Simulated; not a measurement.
# What LDA and CCSD(T) cost for C3H4N2

C3H4N2 (SMILES N=C1CC1=N) has 9 atoms, and is taken here as neutral and with spin multiplicity 1. A run at the CCSD(T)/def2-TZVPP level (211 basis functions) finished in 84 s, on 2 threads of an Arm Neoverse V2. Every run below took under five minutes.

Neighbour distances: C–N 1.25 Å, C–C 1.44 to 1.49 Å, N–H 1.02 Å, C–H 1.09 Å. Single points, computed with an electronic-structure code. Each one ran with 2 threads of an Arm Neoverse V2.

| Method | Basis | Energy (hartree) | Correlation energy (hartree) | HOMO–LUMO gap (eV) | Dipole (D) | Wall time | Notes |
| --- | --- | --- | --- | --- | --- | --- | --- |
| LDA | def2-TZVPP (211 functions) | −224.25069 | – | 2.31 | – | 1.1 s |  |
| BLYP-D4 | def2-TZVPP (211 functions) | −226.15046 | – | 2.49 | – | 1.9 s |  |
| B97M-V | def2-TZVPP (211 functions) | −226.19491 | – | 3.06 | – | 8.5 s |  |
| r²SCAN-D4 | def2-TZVPP (211 functions) | −226.07807 | – | 2.77 | 0.86 | 4.4 s | also forces |
| HSE06-D4 | def2-TZVPP (211 functions) | −225.93267 | – | 4.01 | – | 2.6 s |  |
| PBE0-D4 | def2-TZVPP (211 functions) | −225.94492 | – | 4.80 | – | 2.4 s |  |
| r²SCAN0-D4 | def2-TZVPP (211 functions) | −226.04328 | – | 5.01 | – | 4.0 s |  |
| PBE-QIDH | def2-TZVPP (211 functions) | −225.89505 | – | – | – | 5.5 s | 5 frozen orbitals |
| MP2 | def2-QZVPP (405 functions) | −225.73594 | −0.92682 | – | – | 19 s | 5 frozen orbitals |
| RPA@PBE | def2-TZVPP (211 functions) | −226.12029 | −1.37199 | – | – | 4.8 s | 5 frozen orbitals |
| CCSD(T) | def2-TZVPP (211 functions) | −225.73447 | −0.93494 | – | – | 84 s | 5 frozen orbitals |

On like hardware and at like settings, PBE-QIDH/def2-TZVPP took about 4.8 times as long as LDA/def2-TZVPP, RPA@PBE/def2-TZVPP about 4.1 times and CCSD(T)/def2-TZVPP about 73 times. No ratio to LDA/def2-TZVPP is drawn for r²SCAN-D4/def2-TZVPP or MP2/def2-QZVPP, since the runs differ in settings.

The CCSD(T)/def2-TZVPP run was launched with `dft run in.yaml --threads 2 --pin off --events-out ev --progress --plain --max-ram 4352MiB`.

Each time is the wall time of a single run on a shared host, where other jobs can slow it. The times of the program are those of a development build of December 2026. Unless noted, its times include a search for a lower state from other starts. Results belong to these settings; their convergence is not shown here.
